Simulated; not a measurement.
# Timings for C2H9NSi: r²SCAN50 and HSE06

C2H9NSi has 13 atoms, and is taken here with a charge of +1 and with spin multiplicity 2. A run at the HSE06/aug-cc-pVTZ level (395 basis functions) finished in 17 s, on 4 threads of an Arm Neoverse V1. Every run below took under a minute.

Neighbour distances include: Si–N 1.72 Å, Si–C 1.87 Å, C–C 1.53 Å, Si–H 1.49 to 1.50 Å. Single points, computed with an electronic-structure code. Settings: unrestricted. Each run used 4 threads of an Arm Neoverse V1.
- HSE06 (aug-cc-pVTZ, 395 functions; also forces): 17 s; energy −425.32073 hartree
- r²SCAN50 (aug-cc-pVDZ, 177 functions): 11 s; energy −425.42780 hartree

No ratio is drawn from the two times, since the runs differ in settings.

The HSE06/aug-cc-pVTZ run was launched with `dft run in.yaml --threads 4 --pin off --events-out ev --progress --plain --max-ram 10444MiB`.

Each time is the wall time of a single run on a host shared with other jobs, which makes it rough. The times of the program are those of a development build of December 2026. Unless noted, its times include a search for a lower state from other starts. Results belong to these settings; their convergence is not shown here.
